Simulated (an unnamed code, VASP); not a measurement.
# How long does r²SCAN take for ZnS?

The system is a crystal of composition ZnS. A relaxation of cell and atoms at the r²SCAN+rVV10 level (4 atoms, 8×8×8 k mesh) finished in 96 s in the unnamed code, on 2 threads of an Arm Neoverse V2.

Starting cell: 4 atoms, space group Cmcm, edges of 6.528, 6.528 and 3.458 Å, angles of 90°, 90° and 149.4°, 18.76 Å³ per atom. Relaxation of cell and atoms, computed with the unnamed code. Settings: plane waves to 500 eV with PAW; an 8×8×8 k mesh; no spin polarisation. r²SCAN+rVV10 took 96 s on 2 threads of an Arm Neoverse V2. Result: relaxed volume 18.37 Å³/atom, gap 0.78 eV.

The cell is the same as at the start above. Single point with forces and stress, run with VASP 6.6.1. Settings: plane waves to 520 eV with PAW (S, Zn); a 6×6×6 k mesh; no spin polarisation; PBEsol. Result: gap 0.45 eV, pressure 0.2 GPa, largest force 0.031 eV/Å.

A busy host probably lengthened the run of PBEsol.

The r²SCAN+rVV10 run was launched with `dft run input.yaml --threads 2 --pin off --max-ram 2211MiB --backend cpu --events-out ev --progress --plain --runs-dir out`.

Each time is the wall time of a single run on a host shared with other jobs, which makes it rough. The times of the unnamed code are those of a development build of December 2026. Gaps are read on the k mesh, which can miss the band edges. Results belong to these settings; their convergence is not shown here.
